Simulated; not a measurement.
# What r²SCAN and CCSD(T) cost for MgSiPBr

MgSiPBr has 4 atoms, and is taken here as neutral and with spin multiplicity 1. A run at the CCSD(T)/def2-TZVPP level (164 basis functions) finished in 70 s, on 2 threads of an Arm Neoverse V1. Every run below took under five minutes.

Neighbour distances: Mg–Br 2.35 Å, Si–P 2.05 Å, Mg–P 2.44 Å, Mg–Si 2.96 Å. Single points, run with an electronic-structure code. Hardware for each run: 2 threads of an Arm Neoverse V1.

| Method | Basis | Energy (hartree) | Correlation energy (hartree) | HOMO–LUMO gap (eV) | Dipole (D) | Wall time | Notes |
| --- | --- | --- | --- | --- | --- | --- | --- |
| PBE0 | def2-TZVPD (178 functions) | −3404.52048 | – | 4.13 | 1.67 | 7.5 s | also forces |
| CCSD(T) | def2-TZVPP (164 functions) | −3402.56037 | −0.76621 | – | – | 70 s | 20 frozen orbitals |

No ratio is drawn from the two times, since the runs differ in settings.

Another geometry was used too. Neighbour distances: Mg–Br 2.43 Å, Si–P 2.10 Å, Mg–P 2.43 Å, Mg–Si 2.71 Å. Single point, run with an electronic-structure code. Settings: def2-SVP (86 functions); no search from other starts. r²SCAN-D4 took 1.7 s on 2 threads of an Arm Neoverse V1. Result: energy −3404.47790 hartree.

The CCSD(T)/def2-TZVPP run was launched with `dft run input.yaml --threads 2 --pin off --max-ram 4350MiB --events-out events.jsonl --progress --plain --runs-dir runs`.

Each time is the wall time of a single run on a host shared with other jobs, which makes it rough. The program was a development build of December 2026, and later builds may differ in speed. Unless noted, its times include a search for a lower state from other starts. The results hold for the settings shown, and need not be converged.
